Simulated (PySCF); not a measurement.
# Timings for CBrF3Mg: ωB97X and PBE0

CBrF3Mg has 6 atoms, and is taken here with a charge of +2 and with spin multiplicity 1. An NMR calculation at the PBE0/pcSseg-1 level (125 basis functions) needed 15 s in PySCF, on 1 thread of an Arm Neoverse N1. Every run below took under a minute.

Neighbour distances: Mg–Br 2.29 Å, C–F 1.23 Å. No bond of normal length joins CF3 and MgBr, which come within 96.81 Å. NMR calculation, computed with PySCF 2.14.0 (with in-house routines). Settings: pcSseg-1 (125 functions); density fitting. PBE0 took 15 s on 1 thread of an Arm Neoverse N1. Result: mean C shielding 19.9 ppm, HOMO–LUMO gap 2.62 eV.

The geometry is the same as above. Single point, computed with PySCF 2.14.0 (with in-house routines). Settings: def2-TZVP (204 functions); density fitting. ωB97X-D3(BJ) took 19 s on 1 thread of an Arm Neoverse N1. Result: energy −3111.34041 hartree, HOMO–LUMO gap 7.76 eV.

Times are wall-clock times, each measured once on a shared host, where other jobs can slow it. Results belong to these settings; their convergence is not shown here.
